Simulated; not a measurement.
Timings for C5H8O2: LDA, CCSD(T) and more

C5H8O2 (SMILES CC1CCC(=O)O1) has 15 atoms, and is taken here as neutral and with spin multiplicity 1. A run at the CCSD(T)/def2-TZVPP level (329 basis functions) took 8.8 min, on 8 threads of an Arm Neoverse V1.

Neighbour distances: C–O 1.19 to 1.44 Å, C–C 1.51 to 1.53 Å, C–H 1.09 Å. Single points, run with an electronic-structure code. Settings: def2-TZVPP (329 functions).

Method        Energy (hartree)  Correlation energy (hartree)  HOMO–LUMO gap (eV)  Dipole (D)  Wall time  Hardware                    Notes
LDA           −343.07121        –                             5.28                –           1.4 s      8 threads, Arm Neoverse V1
BLYP-D4       −345.85459        –                             5.34                –           2.2 s      8 threads, Arm Neoverse V1
B97M-V        −345.91564        –                             6.14                –           9.0 s      8 threads, Arm Neoverse V1
r²SCAN-D4     −345.76606        –                             5.94                4.64        4.7 s      8 threads, Arm Neoverse V1  also forces
CAM-B3LYP-D4  −345.80507        –                             10.60               –           3.4 s      8 threads, Arm Neoverse V1
HSE06-D4      −345.54940        –                             7.27                –           3.2 s      8 threads, Arm Neoverse V1
PBE0-D4       −345.56841        –                             8.07                –           2.9 s      8 threads, Arm Neoverse V1
PBE-QIDH      −345.50825        –                             –                   –           6.5 s      8 threads, Arm Neoverse V1  7 frozen orbitals
MP2           −345.17213        −1.29098                      –                   –           8.5 s      4 threads, Arm Neoverse V1  7 frozen orbitals
RPA@PBE       −345.85974        −2.05608                      –                   –           6.5 s      8 threads, Arm Neoverse V1  7 frozen orbitals
CCSD(T)       −345.26665        −1.38550                      –                   –           8.8 min    8 threads, Arm Neoverse V1  7 frozen orbitals

On like hardware and at like settings, PBE-QIDH took about 4.7 times as long as LDA, RPA@PBE about 4.7 times and CCSD(T) about 380 times. No ratio to LDA is drawn for r²SCAN-D4 or MP2, since the runs differ in hardware or settings. MP2 gives 93 % of the correlation energy of CCSD(T).

The CCSD(T) run was launched with:
    dft run in.yaml --threads 8 --pin off --events-out ev --progress --plain --max-ram 18278MiB

Times are wall-clock times, each measured once on a shared host, where other jobs can slow it. The times of the program are those of a development build of December 2026. Unless noted, its times include a search for a lower state from other starts. The results hold for the settings shown, and need not be converged.
